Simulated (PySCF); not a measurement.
# CH2FO2S: results and run times by method

CH2FO2S (SMILES [O]S(=O)CF) has 7 atoms, and is taken here as neutral and with spin multiplicity 2. A run at the B3LYP-D3(BJ)/def2-TZVP level (173 basis functions) took 28 s in PySCF, on 1 thread of an Intel Xeon at 2.5 GHz. Every run below took under a minute.

Neighbour distances: S–O 1.47 to 1.48 Å, C–S 1.86 Å, C–F 1.34 Å, C–H 1.10 Å. Single points, computed with PySCF 2.14.0 (with in-house routines). Settings: unrestricted; density fitting. Hardware for each run: 1 thread of an Intel Xeon at 2.5 GHz.
- BLYP (cc-pVDZ, 84 functions): 17 s; energy −687.64460 hartree, dipole 2.59 D
- B3LYP-D3(BJ) (def2-TZVP, 173 functions): 28 s; energy −687.88746 hartree, dipole 2.89 D

No ratio is drawn from the two times, since the runs differ in settings.

Each time is the wall time of a single run on a shared host, where other jobs can slow it. The results hold for the settings shown, and need not be converged.
